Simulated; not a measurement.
# What PBE and r²SCAN cost for AlNH6OCl2

AlNH6OCl2 has 11 atoms, and is taken here as neutral and with spin multiplicity 1. A geometry optimisation at the r²SCAN-D4/cc-pVDZ level (112 basis functions) took 3.0 min, on 4 threads of an Arm Neoverse N1. Every run below took under five minutes.

Neighbour distances at the start: Al–Cl 2.12 Å, Al–H 1.54 Å, O–H 0.97 Å, N–H 1.02 Å. No bond of normal length joins AlHCl2, NH3 and H2O, which come within 1.92 Å. Geometry optimisation, run with an electronic-structure code. Settings: cc-pVDZ (112 functions). r²SCAN-D4 took 3.0 min on 4 threads of an Arm Neoverse N1. Result: energy −1296.47065 hartree, dipole 5.28 D.

Neighbour distances at the start: Al–Cl 2.10 to 2.12 Å, Al–H 1.54 Å, O–H 0.98 Å, N–H 1.02 Å. No bond of normal length joins AlHCl2, H2O and NH3, which come within 1.92 Å. Geometry optimisation, computed with an electronic-structure code. Settings: 6-31G* (99 functions). PBE took 21 s on 2 threads of an Intel Xeon 6975P-C (Granite Rapids). Result: energy −1295.87047 hartree, dipole 9.40 D.

The r²SCAN-D4/cc-pVDZ run was launched with `dft run input.yaml --threads 4 --pin off --max-ram 5120MiB --backend cpu --events-out ev --progress --plain --runs-dir out`.

Each time is the wall time of a single run on a shared host, where other jobs can slow it. The program was a development build of December 2026, and later builds may differ in speed. Unless noted, its times include a search for a lower state from other starts. The results hold for the settings shown, and need not be converged.
